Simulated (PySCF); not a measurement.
# What PBE and CCSD(T) cost for C2H7BPSi

C2H7BPSi (SMILES C=CB[P][SiH3]) has 12 atoms, and is taken here as neutral and with spin multiplicity 2. A run at the CCSD(T)/6-31G* level (92 basis functions) took 1.7 min in PySCF, on 1 thread of an Intel Xeon 6975P-C (Granite Rapids). Every run below took under five minutes.

Neighbour distances include: Si–P 2.22 Å, B–P 1.85 Å, C–C 1.33 Å, B–C 1.55 Å. Single points, computed with PySCF 2.14.0. Settings: unrestricted. Each run used 1 thread of an Intel Xeon 6975P-C (Granite Rapids).

| Method | Basis | Energy (hartree) | Correlation energy (hartree) | Dipole (D) | Wall time | Notes |
| --- | --- | --- | --- | --- | --- | --- |
| PBE | STO-3G (40 functions) | −727.08851 | – | 1.14 | 19 s | also forces |
| HF | def2-SVP (113 functions) | −733.84422 | – | 1.60 | 12 s | also forces |
| B3LYP | pcseg-1 (113 functions) | −736.05647 | – | 1.58 | 73 s | also forces |
| PBE0 | def2-SVP (113 functions) | −735.38761 | – | 1.50 | 66 s | also forces |
| CCSD(T) | 6-31G* (92 functions) | −734.65264 | −0.57312 | – | 1.7 min | 13 frozen orbitals |

With matching settings and hardware, PBE0/def2-SVP took about 5.6 times as long as HF/def2-SVP. No ratio to HF/def2-SVP is drawn for B3LYP/pcseg-1 or CCSD(T)/6-31G*, since the runs differ in settings.

The CCSD(T)/6-31G* run was launched with `OMP_NUM_THREADS=1 python input.py`.

Times are wall-clock times, each measured once on a host shared with other jobs, which makes it rough. Results belong to these settings; their convergence is not shown here.
